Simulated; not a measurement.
# Timings for C2H7GeN: LDA, CCSD(T) and more

C2H7GeN (SMILES [CH3][GeH]1[CH2][NH]1) has 11 atoms, and is taken here as neutral and with spin multiplicity 1. A run at the CCSD(T)/def2-TZVPP level (239 basis functions) finished in 35 s, on 4 threads of an Intel Xeon 6975P-C (Granite Rapids). Every run below took under a minute.

Neighbour distances include: Ge–N 1.88 Å, Ge–C 1.92 to 1.94 Å, C–N 1.48 Å, Ge–H 1.53 Å. Single points, computed with an electronic-structure code. Hardware for each run: 4 threads of an Intel Xeon 6975P-C (Granite Rapids).

| Method | Basis | Energy (hartree) | Correlation energy (hartree) | HOMO–LUMO gap (eV) | Dipole (D) | Wall time | Notes |
| --- | --- | --- | --- | --- | --- | --- | --- |
| LDA | def2-TZVPP (239 functions) | −2207.81819 | – | 4.50 | – | 0.65 s |  |
| revPBE-D4 | def2-TZVPP (239 functions) | −2212.01168 | – | 4.56 | – | 1.0 s |  |
| B97M-V | def2-TZVPP (239 functions) | −2211.79314 | – | 4.94 | – | 3.6 s |  |
| r²SCAN-D4 | def2-TZVPP (239 functions) | −2212.10044 | – | 4.99 | 1.35 | 2.0 s | also forces |
| HSE06-D4 | def2-TZVPP (239 functions) | −2211.76189 | – | 5.75 | – | 1.6 s |  |
| PBE0-D4 | def2-TZVPP (239 functions) | −2211.76967 | – | 6.52 | – | 1.4 s |  |
| ωB97X-V | def2-TZVPP (239 functions) | −2211.95670 | – | 10.79 | – | 3.2 s |  |
| PBE-QIDH | def2-TZVPP (239 functions) | −2211.41784 | – | – | – | 2.6 s | 12 frozen orbitals |
| MP2 | def2-QZVPP (470 functions) | −2210.79534 | −1.12403 | – | – | 12 s | 12 frozen orbitals |
| RPA@PBE | def2-TZVPP (239 functions) | −2210.89262 | −1.32617 | – | – | 3.1 s | 12 frozen orbitals |
| CCSD(T) | def2-TZVPP (239 functions) | −2210.51000 | −0.88710 | – | – | 35 s | 12 frozen orbitals |

With matching settings and hardware, PBE-QIDH/def2-TZVPP took about 2.6 times as long as revPBE-D4/def2-TZVPP, RPA@PBE/def2-TZVPP about 3.1 times and CCSD(T)/def2-TZVPP about 35 times. No ratio to revPBE-D4/def2-TZVPP is drawn for r²SCAN-D4/def2-TZVPP or MP2/def2-QZVPP, since the runs differ in settings.

The CCSD(T)/def2-TZVPP run was launched with `dft run in.yaml --threads 4 --pin off --events-out ev --progress --plain --max-ram 10444MiB`.

Times are wall-clock times, each measured once on a shared host, where other jobs can slow it. The program was a development build of December 2026, and later builds may differ in speed. Unless noted, its times include a search for a lower state from other starts. Results belong to these settings; their convergence is not shown here.
